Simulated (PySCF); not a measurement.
# C20H19OP at 2 levels of theory: results, times and hardware

C20H19OP (SMILES CC(c1ccccc1)P(=O)(c1ccccc1)c1ccccc1) has 41 atoms, and is taken here as neutral and with spin multiplicity 1. An NMR calculation at the PBE0/pcSseg-2 level (1065 basis functions) needed 2.8 min in PySCF, on 4 threads of an Arm Neoverse V2. Every run below took under five minutes.

Neighbour distances: P–O 1.51 Å, C–P 1.81 to 1.84 Å, C–C 1.39 to 1.53 Å, C–H 1.09 to 1.10 Å. NMR calculations, run with PySCF 2.14.0 (with in-house routines). Settings: pcSseg-2 (1065 functions); density fitting. Each run used 4 threads of an Arm Neoverse V2.

| Method | Mean C shielding (ppm) | Mean H shielding (ppm) | HOMO–LUMO gap (eV) | Wall time |
| --- | --- | --- | --- | --- |
| KT3 | 62.2 | 25.04 | 3.94 | 81 s |
| PBE0 | 54.3 | 24.70 | 5.72 | 2.8 min |

No cost ratio is given, since the runs differ in settings.

Each time is the wall time of a single run on a host shared with other jobs, which makes it rough. The results hold for the settings shown, and need not be converged.
